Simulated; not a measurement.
# Timings for Al2H5: PBE, CCSDT(Q) and more

Al2H5 has 7 atoms, and is taken here as neutral and with spin multiplicity 2. A run at the CCSDT(Q)/cc-pVDZ level (61 basis functions) needed 79 s, on 1 thread of an Intel Xeon Platinum 8375C (Ice Lake).

Neighbour distances: Al–H 1.59 to 1.60 Å. No bond of normal length joins AlH3 and AlH2, which come within 2.42 Å. The geometry need not be a minimum. Single points, computed with an electronic-structure code. Hardware for each run: 1 thread of an Intel Xeon Platinum 8375C (Ice Lake).

| Method | Basis | Energy (hartree) | Correlation energy (hartree) | Wall time | Notes |
| --- | --- | --- | --- | --- | --- |
| PBE | cc-pVDZ (61 functions) | −487.44062 | – | 9.0 s | unrestricted |
| B97M-V | cc-pVDZ (61 functions) | −487.62938 | – | 23 s | unrestricted |
| r²SCAN | cc-pVDZ (61 functions) | −487.67276 | – | 13 s | unrestricted |
| HF | cc-pVDZ (61 functions) | −486.63862 | – | 2.0 s | unrestricted |
| B3LYP | cc-pVDZ (61 functions) | −487.78979 | – | 2.9 s | unrestricted |
| PBE0 | cc-pVDZ (61 functions) | −487.49758 | – | 2.6 s | unrestricted |
| ωB97M-V | cc-pVDZ (61 functions) | −487.67463 | – | 9.0 s | unrestricted |
| B2PLYP | cc-pVDZ (61 functions) | −487.48275 | – | 2.7 s | 10 frozen orbitals; unrestricted |
| MP2 | cc-pVDZ (61 functions) | −486.77608 | −0.13911 | 2.8 s | 10 frozen orbitals; restricted open-shell; also forces |
| RPA@PBE | cc-pVDZ (61 functions) | −486.95518 | −0.33823 | 11 s | 10 frozen orbitals; unrestricted |
| SC-NEVPT2(3,3) | cc-pVDZ (61 functions) | −486.77624 | – | 7.0 s | frozen core; restricted open-shell |
| CCSD(T) | cc-pVDZ (61 functions) | −486.82334 | −0.18472 | 8.0 s | 10 frozen orbitals; unrestricted |
| CCSDT | STO-3G (23 functions) | −480.88982 | −0.10863 | 41 s | no frozen orbitals; unrestricted; also forces |
| CCSDT(Q) | cc-pVDZ (61 functions) | −486.82439 | −0.18577 | 79 s | 10 frozen orbitals; unrestricted |

No ratio to PBE/cc-pVDZ is drawn for the higher levels, because of different settings or searches for a lower state. CCSDT(Q)/cc-pVDZ lies 1.05 millihartree below CCSD(T)/cc-pVDZ.

The CCSDT(Q)/cc-pVDZ run was launched with `dft run in.yaml --threads 1 --pin off --events-out ev --progress --plain --max-ram 2393MiB`.

Each time is the wall time of a single run on a host shared with other jobs, which makes it rough. The program was a development build of December 2026, and later builds may differ in speed. Unless noted, its times include a search for a lower state from other starts. Results belong to these settings; their convergence is not shown here.
